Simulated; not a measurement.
# How long does r²SCAN take for AlSi2H3?

AlSi2H3 has 6 atoms, and is taken here with a charge of +1 and with spin multiplicity 2. A run at the r²SCAN-D4/def2-SVP level (69 basis functions) finished in 25 s, on 1 thread of an Arm Neoverse V1. Every run below took under a minute.

Neighbour distances: Si–Si 2.40 Å, Al–Si 2.48 Å, Si–H 1.47 Å. Single points, computed with an electronic-structure code. Settings: unrestricted. Hardware for each run: 1 thread of an Arm Neoverse V1.

| Method | Basis | Energy (hartree) | Wall time | Notes |
| --- | --- | --- | --- | --- |
| r²SCAN-D4 | def2-SVP (69 functions) | −822.49883 | 25 s | no search from other starts |
| HF | STO-3G (30 functions) | −811.75827 | 0.64 s |  |

No ratio is drawn from the two times, since the runs differ in settings. ⟨S²⟩ of the unrestricted determinant reaches 1.38, against 0.75 for a pure spin state.

The r²SCAN-D4/def2-SVP run was launched with `dft run input.yaml --threads 1 --pin off --max-ram 2610MiB --events-out events.jsonl --progress --plain --runs-dir runs`.

Each time is the wall time of a single run on a shared host, where other jobs can slow it. The times of the program are those of a development build of December 2026. Unless noted, its times include a search for a lower state from other starts. The results hold for the settings shown, and need not be converged.
